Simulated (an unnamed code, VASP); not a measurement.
# Li8Ba6Mg2F24: PBEsol and HSE06

The system is a supercell of composition Li8Ba6Mg2F24. A run at the HSE06 level (40 atoms, 1×1×1 shifted k mesh) finished in 66 s in the unnamed code, on 8 threads of an Intel Xeon Platinum 8259CL (Cascade Lake).

Cell: 40 atoms, edges of 7.917 Å, angles of 90°, 12.41 Å³ per atom. Single point with forces, populations, fields on a grid and analysis of states, computed with the unnamed code. Settings: plane waves to 420 eV with PAW; a 1×1×1 shifted k mesh; no spin polarisation; symmetry off. HSE06 took 66 s on 8 threads of an Intel Xeon Platinum 8259CL (Cascade Lake). Result: gap 9.62 eV, largest force 0.131 eV/Å.

Cell: 40 atoms, edges of 7.917 Å, angles of 90°, 12.41 Å³ per atom. Its atoms' positions may differ from those above. Single point with forces and stress, run with VASP 6.6.1. Settings: plane waves to 520 eV with PAW (Ba_sv, F, Li_sv, Mg); a 1×1×1 shifted k mesh; no spin polarisation; symmetry off. PBEsol result: gap 7.62 eV, largest force 0.124 eV/Å.

The HSE06 run was launched with `dft run in.yaml --threads 8 --pin off --max-ram 13300MiB --runs-dir r --events-out ev --progress --plain`.

Times are wall-clock times, each measured once on a shared host, where other jobs can slow it. The times of the unnamed code are those of a development build of December 2026. Gaps lie between the cell's highest filled and lowest empty level on the k mesh. The 1×1×1 mesh is coarse, and a denser one would cost more. The results hold for the settings shown, and need not be converged.
